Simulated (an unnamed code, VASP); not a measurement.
# The cost of calculations on Y2CdO4

The system is a crystal of composition Y2CdO4. A relaxation of cell and atoms at the r²SCAN+rVV10 level (7 atoms, 8×8×8 k mesh) needed 50 s in the unnamed code, on 4 threads of an Arm Neoverse V2.

Starting cell: 7 atoms, space group I4/mmm, edges of 6.573 Å, angles of 143.3°, 143.3° and 52.9°, 14.40 Å³ per atom. Relaxation of cell and atoms, computed with the unnamed code. Settings: plane waves to 500 eV with PAW; an 8×8×8 k mesh; no spin polarisation. r²SCAN+rVV10 took 50 s on 4 threads of an Arm Neoverse V2. Result: relaxed volume 14.44 Å³/atom, gap 0.85 eV.

The cell is the same as at the start above. Single point with forces and stress, run with VASP 6.6.1. Settings: plane waves to 600 eV with PAW (Cd, O, Y_sv); an 8×8×8 k mesh; no spin polarisation; PBEsol. Result: gap 0.38 eV, pressure 0.9 GPa, largest force 0.041 eV/Å.

The r²SCAN+rVV10 run was launched with `dft run input.yaml --threads 4 --pin off --max-ram 4608MiB --backend cpu --events-out ev --progress --plain --runs-dir out`.

Each time is the wall time of a single run on a host shared with other jobs, which makes it rough. The unnamed code was a development build of December 2026, and later builds may differ in speed. Gaps are read on the k mesh, which can miss the band edges. Results belong to these settings; their convergence is not shown here.
